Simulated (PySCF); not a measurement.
# The cost of calculations on C6H7

C6H7 (SMILES [CH2+]C1=CCC=C1) has 13 atoms, and is taken here with a charge of +1 and with spin multiplicity 1. A run at the PBE0-D3(BJ)/def2-TZVP level (228 basis functions) needed 13 s in PySCF, on 1 thread of an Intel Xeon at 2.6 GHz.

Neighbour distances: C–C 1.35 to 1.50 Å, C–H 1.09 to 1.11 Å. Single points, run with PySCF 2.14.0 (with in-house routines). Settings: def2-TZVP (228 functions); density fitting. Hardware for each run: 1 thread of an Intel Xeon at 2.6 GHz.
- LDA: 24 s; energy −230.42044 hartree, HOMO–LUMO gap 1.28 eV
- BP86-D3(BJ): 30 s; energy −232.59892 hartree, HOMO–LUMO gap 1.29 eV
- M06-L: 50 s; energy −232.55361 hartree, HOMO–LUMO gap 1.49 eV
- PBE0-D3(BJ): 13 s; energy −232.30925 hartree, HOMO–LUMO gap 3.12 eV

On like hardware and at like settings, PBE0-D3(BJ) took about 0.56 times as long as LDA. A ratio under one can come from fewer iterations or a quieter host. No ratio to LDA is drawn for M06-L, since the runs differ in settings.

Times are wall-clock times, each measured once on a shared host, where other jobs can slow it. Results belong to these settings; their convergence is not shown here.
